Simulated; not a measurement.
C3H10GeSi2: results and run times by method

C3H10GeSi2 (SMILES CC1=[CH][GeH2][SiH2][SiH2]1) has 16 atoms, and is taken here as neutral and with spin multiplicity 1. A run at the CCSD(T)/def2-SVP level (160 basis functions) finished in 23 s, on 4 threads of an Intel Xeon Platinum 8488C (Sapphire Rapids).

Neighbour distances include: Ge–Si 2.40 Å, Ge–C 1.97 Å, Si–Si 2.35 Å, Si–C 1.91 Å. Single points, run with an electronic-structure code. Each one ran with 4 threads of an Intel Xeon Platinum 8488C (Sapphire Rapids).

Method   Basis                       Energy (hartree)  Correlation energy (hartree)  HOMO–LUMO gap (eV)  Dipole (D)  Wall time  Notes
PBE0     def2-SVPD (226 functions)   −2775.13781       –                             6.83                0.84        5.4 s      also forces
MP2      def2-TZVPP (365 functions)  −2773.69968       −0.99889                      –                   –           13 s       22 frozen orbitals
CCSD(T)  def2-SVP (160 functions)    −2773.04563       −0.93921                      –                   –           23 s       22 frozen orbitals

No ratio to PBE0/def2-SVPD is drawn for MP2/def2-TZVPP or CCSD(T)/def2-SVP, since the runs differ in settings.

Another geometry was used too. Neighbour distances include: Ge–Si 2.34 Å, Ge–C 1.96 Å, Si–Si 2.32 Å, Si–C 1.90 Å. Single point, computed with an electronic-structure code. Settings: def2-SVP (160 functions); no search from other starts. r²SCAN-D4 took 2.2 s on 4 threads of an Intel Xeon Platinum 8488C (Sapphire Rapids). Result: energy −2775.64255 hartree.

The CCSD(T)/def2-SVP run was launched with:
    dft run input.yaml --threads 4 --pin off --max-ram 7830MiB --events-out events.jsonl --progress --plain --runs-dir runs

Each time is the wall time of a single run on a host shared with other jobs, which makes it rough. The program was a development build of December 2026, and later builds may differ in speed. Unless noted, its times include a search for a lower state from other starts. Results belong to these settings; their convergence is not shown here.
